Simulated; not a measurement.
# The cost of calculations on CFLiO

CFLiO (SMILES O=[C+][Li-][F]) has 4 atoms, and is taken here as neutral and with spin multiplicity 1. A run at the CCSD(T)/def2-TZVPP level (112 basis functions) needed 6.0 s, on 1 thread of an Arm Neoverse V2. Every run below took under ten seconds.

Neighbour distances: C–O 1.12 Å, Li–F 1.54 Å, Li–C 2.22 Å. Single points, computed with an electronic-structure code. Hardware for each run: 1 thread of an Arm Neoverse V2.
- PBE0 (def2-TZVPD, 134 functions; also forces): 2.3 s; energy −220.59483 hartree, HOMO–LUMO gap 5.27 eV, dipole 6.76 D
- CCSD(T) (def2-TZVPP, 112 functions; 3 frozen orbitals): 6.0 s; energy −220.47124 hartree, correlation energy −0.69101 hartree

No ratio is drawn from the two times, since the runs differ in settings.

Another geometry was used too. Neighbour distances: C–O 1.12 Å, Li–F 1.53 Å, Li–C 2.21 Å. Single point, run with an electronic-structure code. Settings: def2-SVP (51 functions); no search from other starts. r²SCAN-D4 took 0.94 s on 1 thread of an Arm Neoverse V2. Result: energy −220.45411 hartree.

The CCSD(T)/def2-TZVPP run was launched with `dft run input.yaml --threads 1 --pin off --max-ram 2610MiB --events-out events.jsonl --progress --plain --runs-dir runs`.

Each time is the wall time of a single run on a shared host, where other jobs can slow it. The program was a development build of December 2026, and later builds may differ in speed. Unless noted, its times include a search for a lower state from other starts. The results hold for the settings shown, and need not be converged.
